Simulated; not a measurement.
# How long does CAM-B3LYP take for C2H6ClY?

C2H6ClY has 10 atoms, and is taken here with a charge of −1 and with spin multiplicity 2. A run at the CAM-B3LYP-D3(BJ)/x2c-TZVPPall level (267 basis functions) took 16 s, on 4 threads of an Arm Neoverse V2.

Neighbour distances: Y–Cl 2.46 Å, Y–C 2.33 Å, C–H 1.10 Å. Single points, computed with an electronic-structure code. Settings: unrestricted. Each one ran with 4 threads of an Arm Neoverse V2.

| Method | Basis | Energy (hartree) | Wall time | Notes |
| --- | --- | --- | --- | --- |
| SVWN5 | ANO-RCC-VTZP (246 functions) | −3920.03620 | 6.0 s |  |
| CAM-B3LYP-D3(BJ) | x2c-TZVPPall (267 functions) | −3926.84588 | 16 s | also forces |
| ωB97 | def2-TZVPP (244 functions) | −578.45709 | 17 s | core potential; also forces |

No ratio to SVWN5/ANO-RCC-VTZP is drawn for CAM-B3LYP-D3(BJ)/x2c-TZVPPall or ωB97/def2-TZVPP, since the runs differ in settings.

The CAM-B3LYP-D3(BJ)/x2c-TZVPPall run was launched with `dft run in.yaml --threads 4 --pin off --events-out ev --progress --plain --max-ram 10444MiB`.

Each time is the wall time of a single run on a host shared with other jobs, which makes it rough. The times of the program are those of a development build of December 2026. Unless noted, its times include a search for a lower state from other starts. Results belong to these settings; their convergence is not shown here.
